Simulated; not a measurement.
# The cost of calculations on Li64GeO31

The system is a supercell of composition Li64GeO31 with a charge of +1 per cell. A run at the HSE06 level (96 atoms, 1×1×1 shifted k mesh) finished in 21 s, on one NVIDIA GB200 GPU and 8 threads of an Arm Neoverse V2. Every run below took under a minute.

Cell: 96 atoms, edges of 9.160 Å, angles of 90°, 8.01 Å³ per atom. Single point with forces, populations and analysis of states, run with an electronic-structure code. Settings: plane waves to 420 eV with PAW; a 1×1×1 shifted k mesh; spin-polarised; symmetry off. HSE06 took 21 s on one NVIDIA GB200 GPU and 8 threads of an Arm Neoverse V2. Result: gap 2.67 eV, largest force 0.066 eV/Å, net moment 3.00 μB.

Starting cell: 96 atoms, edges of 9.160 Å, angles of 90°, 8.01 Å³ per atom. Its atoms' positions may differ from those above. Relaxation of the atoms, computed with an electronic-structure code. Further output: populations. Settings: plane waves to 420 eV with PAW; a 1×1×1 shifted k mesh; spin-polarised; symmetry off. PBEsol took 4.1 s on one NVIDIA GB200 GPU and 8 threads of an Arm Neoverse V2. Result: gap 1.30 eV, net moment 3.00 μB.

The HSE06 run was launched with `dft run in.yaml --threads 8 --pin off --max-ram 118750MiB --runs-dir r --events-out ev --progress --plain --backend cuda --devices 0, --max-vram 170GiB`.

Each time is the wall time of a single run on a shared host, where other jobs can slow it. Other jobs may have used the GPU too. The times of the program are those of a development build of December 2026. With spin, its times can include a search for a lower state. Gaps lie between the cell's highest filled and lowest empty level on the k mesh. Results belong to these settings; their convergence is not shown here.
